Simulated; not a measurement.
# InH2O at 6 levels of theory: results, times and hardware

InH2O has 4 atoms, and is taken here with a charge of −1 and with spin multiplicity 1. A run at the CCSD(T)/def2-TZVPPD level (130 basis functions) needed 12 s, on 2 threads of an AMD EPYC 7R43 (Zen 3). Every run below took under a minute.

Neighbour distances: In–O 1.90 Å, In–H 1.79 Å. Single points, run with an electronic-structure code. Settings: def2-TZVPPD (130 functions); core potential. Hardware for each run: 2 threads of an AMD EPYC 7R43 (Zen 3).
- PBE-D4: 1.6 s; energy −266.50891 hartree
- r²SCAN-D4: 3.1 s; energy −266.61389 hartree
- B3LYP-D4: 1.9 s; energy −266.65759 hartree
- PBE0-D4: 2.5 s; energy −266.49312 hartree, HOMO–LUMO gap 4.06 eV
- ωB97M-V: 7.5 s; energy −266.49553 hartree
- CCSD(T) (5 frozen orbitals): 12 s; energy −265.80712 hartree, correlation energy −0.59929 hartree

At the same numerical settings on the same kind of machine, r²SCAN-D4 took about 2.0 times as long as PBE-D4, ωB97M-V about 4.8 times and CCSD(T) about 7.7 times.

The CCSD(T) run was launched with `dft run in.yaml --threads 2 --pin off --events-out ev --progress --plain --max-ram 4352MiB`.

Each time is the wall time of a single run on a shared host, where other jobs can slow it. The times of the program are those of a development build of December 2026. Unless noted, its times include a search for a lower state from other starts. Results belong to these settings; their convergence is not shown here.
